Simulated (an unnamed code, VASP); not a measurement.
# Timings for CoC2: r²SCAN

The system is a crystal of composition CoC2. A relaxation of cell and atoms at the r²SCAN level (3 atoms, 8×8×8 k mesh) took 2.4 min in the unnamed code, on 1 thread of an Arm Neoverse V1.

Starting cell: 3 atoms, space group I4/mmm, edges of 3.876 Å, angles of 125.4°, 125.4° and 80.9°, 12.43 Å³ per atom. Relaxation of cell and atoms, computed with the unnamed code. Further output: populations. Settings: plane waves to 500 eV with PAW; an 8×8×8 k mesh; spin-polarised. r²SCAN took 2.4 min on 1 thread of an Arm Neoverse V1. Result: relaxed volume 8.97 Å³/atom, no gap, net moment 1.00 μB.

Starting cell: 3 atoms, space group I4/mmm, edges of 3.830 Å, angles of 138.6°, 138.6° and 59.9°, 8.09 Å³ per atom. Relaxation of cell and atoms, computed with VASP 6.6.1. Settings: plane waves to 600 eV with PAW (C, Co); an 8×8×8 k mesh; no spin polarisation; PBE. Result: relaxed volume 8.50 Å³/atom, no gap.

The r²SCAN run was launched with `dft run input.yaml --threads 1 --pin off --max-ram 2560MiB --backend cpu --events-out ev --progress --plain --runs-dir out`.

Times are wall-clock times, each measured once on a host shared with other jobs, which makes it rough. The times of the unnamed code are those of a development build of December 2026. With spin, its times can include a search for a lower state. Some runs may not have reached the lowest state. The results hold for the settings shown, and need not be converged.
